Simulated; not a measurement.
# C2H5FZn at 2 levels of theory: results, times and hardware

C2H5FZn has 9 atoms, and is taken here with a charge of −1 and with spin multiplicity 2. A run at the PBE0/def2-TZVPD level (210 basis functions) needed 12 s, on 2 threads of an Arm Neoverse V2. Every run below took under a minute.

Neighbour distances: Zn–F 1.75 Å, Zn–C 1.94 Å, C–C 1.53 Å, C–H 1.10 Å. Single point, run with an electronic-structure code. Settings: def2-TZVPD (210 functions); unrestricted; no search from other starts. PBE0 took 12 s on 2 threads of an Arm Neoverse V2. Result: energy −1958.10064 hartree.

Another geometry was used too. Neighbour distances: Zn–F 1.69 Å, Zn–C 1.85 Å, C–C 1.47 Å, C–H 1.05 Å. The geometry need not be a minimum. Single point, computed with an electronic-structure code. Settings: pcseg-2 (216 functions); unrestricted. BLYP-D3(BJ)-ATM took 18 s on 4 threads of an Arm Neoverse V1. Result: energy −1958.60029 hartree.

The PBE0/def2-TZVPD run was launched with `dft run input.yaml --threads 2 --pin off --max-ram 4350MiB --events-out events.jsonl --progress --plain --runs-dir runs`.

Each time is the wall time of a single run on a shared host, where other jobs can slow it. The times of the program are those of a development build of December 2026. Unless noted, its times include a search for a lower state from other starts. Results belong to these settings; their convergence is not shown here.
